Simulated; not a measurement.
# The cost of calculations on CH4BN

CH4BN has 7 atoms, and is taken here as neutral and with spin multiplicity 1. A run at the CCSD(T)/def2-TZVPP level (149 basis functions) needed 10 s, on 2 threads of an Arm Neoverse V1. Every run below took under a minute.

Neighbour distances: B–N 1.51 Å, B–C 1.30 Å, N–H 1.02 Å, C–H 1.07 Å. Single points, run with an electronic-structure code. Settings: def2-TZVPP (149 functions). Hardware for each run: 2 threads of an Arm Neoverse V1.
- PBE-D4: 1.0 s; energy −119.88072 hartree
- r²SCAN-D4: 1.9 s; energy −119.96405 hartree
- B3LYP-D4: 1.4 s; energy −120.05616 hartree
- PBE0-D4: 1.3 s; energy −119.89032 hartree, HOMO–LUMO gap 4.04 eV
- ωB97M-V: 4.1 s; energy −119.98345 hartree
- CCSD(T) (3 frozen orbitals): 10 s; energy −119.77773 hartree, correlation energy −0.53130 hartree

At the same numerical settings on the same kind of machine, r²SCAN-D4 took about 1.9 times as long as PBE-D4, ωB97M-V about 4.1 times and CCSD(T) about 10 times.

The CCSD(T) run was launched with `dft run in.yaml --threads 2 --pin off --events-out ev --progress --plain --max-ram 4352MiB`.

Times are wall-clock times, each measured once on a host shared with other jobs, which makes it rough. The times of the program are those of a development build of December 2026. Unless noted, its times include a search for a lower state from other starts. The results hold for the settings shown, and need not be converged.
